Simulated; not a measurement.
# How long does CCSD(T) take for CH4SSeSi?

CH4SSeSi (SMILES [SeH][SiH]1CS1) has 8 atoms, and is taken here as neutral and with spin multiplicity 1. A run at the CCSD(T)/def2-TZVPP level (219 basis functions) needed 88 s, on 4 threads of an AMD EPYC 7R43 (Zen 3). Every run below took under five minutes.

Neighbour distances include: Si–Se 2.26 Å, Si–S 2.08 Å, C–S 1.88 Å, Si–C 1.83 Å. Single points, run with an electronic-structure code. Each run used 4 threads of an AMD EPYC 7R43 (Zen 3).

| Method | Basis | Energy (hartree) | Correlation energy (hartree) | HOMO–LUMO gap (eV) | Dipole (D) | Wall time | Notes |
| --- | --- | --- | --- | --- | --- | --- | --- |
| PBE-D4 | def2-TZVPP (219 functions) | −3129.09459 | – | 4.35 | 1.26 | 2.5 s | also forces |
| r²SCAN-D4 | def2-TZVPP (219 functions) | −3129.73575 | – | 4.85 | 1.34 | 4.6 s | also forces |
| B3LYP-D4 | def2-TZVPP (219 functions) | −3129.90537 | – | 5.92 | 1.32 | 4.8 s | also forces |
| PBE0-D4 | def2-TZVPP (219 functions) | −3129.23651 | – | 6.39 | – | 3.5 s |  |
| ωB97X-V | def2-TZVPP (219 functions) | −3129.48020 | – | 10.76 | – | 7.0 s |  |
| B2PLYP | def2-TZVPP (219 functions) | −3129.15376 | – | – | – | 5.5 s | 20 frozen orbitals |
| MP2 | def2-QZVPP (406 functions) | −3127.71173 | −1.07373 | – | – | 19 s | 20 frozen orbitals |
| CCSD(T) | def2-TZVPP (219 functions) | −3127.37615 | −0.80725 | – | – | 88 s | 20 frozen orbitals |

At the same numerical settings on the same kind of machine, r²SCAN-D4/def2-TZVPP took about 1.9 times as long as PBE-D4/def2-TZVPP, and B3LYP-D4/def2-TZVPP about 2.0 times. No ratio to PBE-D4/def2-TZVPP is drawn for the other higher levels, since the runs differ in settings.

The CCSD(T)/def2-TZVPP run was launched with `dft run in.yaml --threads 4 --pin off --events-out ev --progress --plain --max-ram 10444MiB`.

Times are wall-clock times, each measured once on a host shared with other jobs, which makes it rough. The times of the program are those of a development build of December 2026. Unless noted, its times include a search for a lower state from other starts. The results hold for the settings shown, and need not be converged.
